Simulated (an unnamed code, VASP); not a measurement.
# What r²SCAN cost for Cs2PdCl4

The system is a crystal of composition Cs2PdCl4. A relaxation of cell and atoms at the r²SCAN+rVV10 level (7 atoms, 6×6×4 k mesh) took 4.2 min in the unnamed code, on 4 threads of an Arm Neoverse V1.

Starting cell: 7 atoms, space group C2/m, edges of 7.181, 7.181 and 7.919 Å, angles of 114.3°, 114.3° and 34.2°, 29.60 Å³ per atom. Relaxation of cell and atoms, computed with the unnamed code. Settings: plane waves to 500 eV with PAW; a 6×6×4 k mesh; no spin polarisation. r²SCAN+rVV10 took 4.2 min on 4 threads of an Arm Neoverse V1. Result: relaxed volume 29.67 Å³/atom, no gap.

The cell is the same as at the start above. Single point with forces and stress, computed with VASP 6.6.1. Settings: plane waves to 500 eV with PAW (Cl, Cs_sv, Pd); a 6×6×4 k mesh; no spin polarisation; PBEsol. Result: no gap, pressure 0.0 GPa, largest force 0.032 eV/Å.

The r²SCAN+rVV10 run was launched with `dft run input.yaml --threads 4 --pin off --max-ram 4608MiB --backend cpu --events-out ev --progress --plain --runs-dir out`.

Times are wall-clock times, each measured once on a host shared with other jobs, which makes it rough. The unnamed code was a development build of December 2026, and later builds may differ in speed. The results hold for the settings shown, and need not be converged.
